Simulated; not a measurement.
# Si4S6Cl4 at 2 levels of theory: results, times and hardware

Si4S6Cl4 has 14 atoms, and is taken here with a charge of +1 and with spin multiplicity 2. A run at the PBE0-D4/def2-SVP level (252 basis functions) took 75 s, on 4 threads of an Arm Neoverse V1. Every run below took under five minutes.

Neighbour distances: Si–Cl 2.06 Å, Si–S 2.16 Å. Single points, run with an electronic-structure code. Settings: def2-SVP (252 functions); unrestricted; no search from other starts. Hardware for each run: 4 threads of an Arm Neoverse V1.
- PBE-D4 (started from an earlier run): 54 s; energy −5384.21097 hartree
- PBE0-D4: 75 s; energy −5384.63824 hartree

No ratio is drawn from the two times, since the runs differ in settings.

The PBE0-D4 run was launched with `dft run in.yaml --threads 4 --pin off --events-out ev --progress --plain --max-ram 6963MiB`.

Each time is the wall time of a single run on a shared host, where other jobs can slow it. The program was a development build of December 2026, and later builds may differ in speed. Results belong to these settings; their convergence is not shown here.
